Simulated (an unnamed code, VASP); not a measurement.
# The cost of calculations on In15P15Se

The system is a supercell of composition In15P15Se. A run at the HSE06 level (31 atoms, 1×1×1 shifted k mesh) finished in 55 min in VASP, with 1 MPI rank on an AMD EPYC (Zen 5).

Cell: 31 atoms, edges of 10.233 Å, angles of 109.5°, 26.61 Å³ per atom. Single points with forces, run with the unnamed code. Settings: a 1×1×1 shifted k mesh; no spin polarisation. Each run used one NVIDIA H100 GPU and 2 threads of an AMD EPYC 7R13 (Zen 3).
- LDA (plane waves to 420 eV with PAW (an earlier set)): no gap, largest force 0.244 eV/Å
- PBE (plane waves to 550 eV with PAW (an earlier set)): no gap, largest force 0.007 eV/Å
- r²SCAN (plane waves to 500 eV with PAW (an earlier set)): no gap, largest force 0.210 eV/Å

No ratio to PBE is drawn for r²SCAN, since the runs differ in settings.

The cell is the same as above. Single points with forces and stress, computed with VASP 6.6.1. Settings: plane waves to 400 eV with PAW (In_d, P, Se); no spin polarisation. Each run used 1 MPI rank on an AMD EPYC (Zen 5).
- PBE (1×1×1 mesh): 2.9 min; no gap, pressure 0.8 GPa, largest force 0.181 eV/Å
- HSE06 (1×1×1 shifted mesh; PRECFOCK = Fast; symmetry off): 55 min; pressure −1.2 GPa, largest force 0.277 eV/Å

No ratio is drawn from the two times, since the runs differ in settings. The time of HSE06 includes a first step with PBE, which took 4.2 min.

Each step of the HSE06 run was launched with `mpirun -np 1 vasp_std > vasp.out`.

Each time is the wall time of a single run on a shared host, where other jobs can slow it. The unnamed code was a development build of December 2026. The 1×1×1 mesh is coarse, and a denser one would cost more. The results hold for the settings shown, and need not be converged.
